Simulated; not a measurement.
# B3H2 at 4 levels of theory: results, times and hardware

B3H2 has 5 atoms, and is taken here with a charge of −1 and with spin multiplicity 1. A run at the CCSD(T)/def2-TZVPD level (129 basis functions) needed 4.1 s, on 4 threads of an Arm Neoverse N1, building on an earlier run. Every run below took under ten seconds.

Neighbour distances: B–B 1.53 to 1.94 Å, B–H 1.18 Å. Single points, computed with an electronic-structure code. Settings: def2-TZVPD (129 functions). Each one ran with 4 threads of an Arm Neoverse N1.
- PBE-D4 (no search from other starts; started from an earlier run): 1.0 s; energy −75.56618 hartree, HOMO–LUMO gap 2.85 eV
- r²SCAN-D4 (no search from other starts; started from an earlier run): 1.8 s; energy −75.63559 hartree, HOMO–LUMO gap 3.22 eV
- PBE0-D4: 1.1 s; energy −75.57720 hartree, HOMO–LUMO gap 4.25 eV
- CCSD(T) (3 frozen orbitals; no search from other starts; started from an earlier run): 4.1 s; energy −75.47523 hartree, correlation energy −0.36524 hartree

No ratio to PBE-D4 is drawn for r²SCAN-D4, PBE0-D4 or CCSD(T), because of different settings or a start from an earlier run. The highest filled level lies above zero in at least one run, where the extra charge is then held only by the finite basis.

The CCSD(T) run was launched with `dft run in.yaml --threads 4 --pin off --events-out ev --progress --plain --max-ram 3916MiB`.

Each time is the wall time of a single run on a host shared with other jobs, which makes it rough. The times of the program are those of a development build of December 2026. Unless noted, its times include a search for a lower state from other starts. Results belong to these settings; their convergence is not shown here.
